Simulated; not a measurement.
# The cost of calculations on LiCoO2

LiCoO2 has 4 atoms, and is taken here as neutral and with spin multiplicity 3, which need not be its ground state. A run at the RPA@PBE/def2-TZVP level (121 basis functions) took 3.7 s, on 4 threads of an Arm Neoverse V2, building on an earlier run. Every run below took under a minute.

Neighbour distances: Co–O 1.64 Å, Li–Co 2.32 Å, Li–O 1.85 Å. Single points, computed with an electronic-structure code. Settings: def2-TZVP (121 functions); unrestricted; no search from other starts; started from an earlier run. Hardware for each run: 4 threads of an Arm Neoverse V2.

| Method | Energy (hartree) | Correlation energy (hartree) | Wall time | Notes |
| --- | --- | --- | --- | --- |
| PBE-D4 | −1540.46408 | – | 3.7 s |  |
| B97M-V | −1540.52006 | – | 23 s |  |
| r²SCAN-D4 | −1540.76587 | – | 11 s |  |
| HSE06-D4 | −1540.39816 | – | 5.5 s |  |
| ωB97M-V | −1540.69232 | – | 26 s |  |
| ωB97X-V | −1540.60234 | – | 21 s |  |
| B2PLYP | −1540.51435 | – | 15 s | 7 frozen orbitals |
| MP2 | −1539.59885 | −1.02130 | 6.0 s | 7 frozen orbitals |
| RPA@PBE | −1540.07458 | −1.71748 | 3.7 s | 7 frozen orbitals |

No ratio to PBE-D4 is drawn for the higher levels, because of a start from an earlier run. ⟨S²⟩ of the unrestricted determinant reaches 2.87, against 2.00 for a pure spin state.

The RPA@PBE run was launched with `dft run in.yaml --threads 4 --pin off --events-out ev --progress --plain --max-ram 3916MiB`.

Each time is the wall time of a single run on a host shared with other jobs, which makes it rough. The program was a development build of December 2026, and later builds may differ in speed. The results hold for the settings shown, and need not be converged.
